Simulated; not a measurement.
How long does CCSD(T) take for CH6BNSi?

CH6BNSi has 10 atoms, and is taken here as neutral and with spin multiplicity 1. A run at the CCSD(T)/def2-TZVPP level (219 basis functions) finished in 88 s, on 2 threads of an Arm Neoverse V1. Every run below took under five minutes.

Neighbour distances include: Si–N 1.85 Å, B–Si 2.03 Å, C–N 1.30 Å, B–C 1.59 Å. Single points, computed with an electronic-structure code. Each run used 2 threads of an Arm Neoverse V1.

Method     Basis                       Energy (hartree)  Correlation energy (hartree)  HOMO–LUMO gap (eV)  Dipole (D)  Wall time  Notes
BLYP-D4    def2-TZVPP (219 functions)  −410.79003        –                             3.43                –           3.0 s
revPBE-D4  def2-TZVPP (219 functions)  −410.76170        –                             3.46                –           2.8 s
B97M-V     def2-TZVPP (219 functions)  −410.76275        –                             3.99                –           13 s
r²SCAN-D4  def2-TZVPP (219 functions)  −410.73254        –                             3.83                3.82        7.0 s      also forces
BHLYP-D4   def2-TZVPP (219 functions)  −410.76708        –                             7.79                –           3.8 s
HSE06-D4   def2-TZVPP (219 functions)  −410.55158        –                             4.80                –           4.0 s
PBE0-D4    def2-TZVPP (219 functions)  −410.56593        –                             5.58                –           3.5 s
B2PLYP     def2-TZVPP (219 functions)  −410.59978        –                             –                   –           7.0 s      8 frozen orbitals
MP2        def2-QZVPP (421 functions)  −410.09991        −0.64057                      –                   –           27 s       8 frozen orbitals
RPA@PBE    def2-TZVPP (219 functions)  −410.43915        −1.04629                      –                   –           7.0 s      8 frozen orbitals
CCSD(T)    def2-TZVPP (219 functions)  −410.11709        −0.67221                      –                   –           88 s       8 frozen orbitals

On like hardware and at like settings, B2PLYP/def2-TZVPP took about 2.3 times as long as BLYP-D4/def2-TZVPP, RPA@PBE/def2-TZVPP about 2.3 times and CCSD(T)/def2-TZVPP about 29 times. No ratio to BLYP-D4/def2-TZVPP is drawn for r²SCAN-D4/def2-TZVPP or MP2/def2-QZVPP, since the runs differ in settings.

The CCSD(T)/def2-TZVPP run was launched with:
    dft run in.yaml --threads 2 --pin off --events-out ev --progress --plain --max-ram 4352MiB

Each time is the wall time of a single run on a host shared with other jobs, which makes it rough. The program was a development build of December 2026, and later builds may differ in speed. Unless noted, its times include a search for a lower state from other starts. Results belong to these settings; their convergence is not shown here.
